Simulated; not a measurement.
# The cost of calculations on C2H3AgO2

C2H3AgO2 has 8 atoms, and is taken here with a charge of +1 and with spin multiplicity 2. A run at the PBE0-D4/def2-TZVP level (182 basis functions) needed 8.0 s, on 4 threads of an Arm Neoverse V2, building on an earlier run.

Neighbour distances: Ag–O 1.96 Å, Ag–C 1.98 Å, C–O 1.13 to 1.39 Å, C–H 1.11 Å. Single points, computed with an electronic-structure code. Settings: def2-TZVP (182 functions); unrestricted; no search from other starts; core potential; started from an earlier run. Hardware for each run: 4 threads of an Arm Neoverse V2.

| Method | Energy (hartree) | Wall time |
| --- | --- | --- |
| PBE-D4 | −374.99867 | 6.0 s |
| r²SCAN-D4 | −375.16953 | 13 s |
| PBE0-D4 | −374.97291 | 8.0 s |

No ratio to PBE-D4 is drawn for r²SCAN-D4 or PBE0-D4, because of a start from an earlier run.

The PBE0-D4 run was launched with `dft run in.yaml --threads 4 --pin off --events-out ev --progress --plain --max-ram 3916MiB`.

Each time is the wall time of a single run on a shared host, where other jobs can slow it. The program was a development build of December 2026, and later builds may differ in speed. Results belong to these settings; their convergence is not shown here.
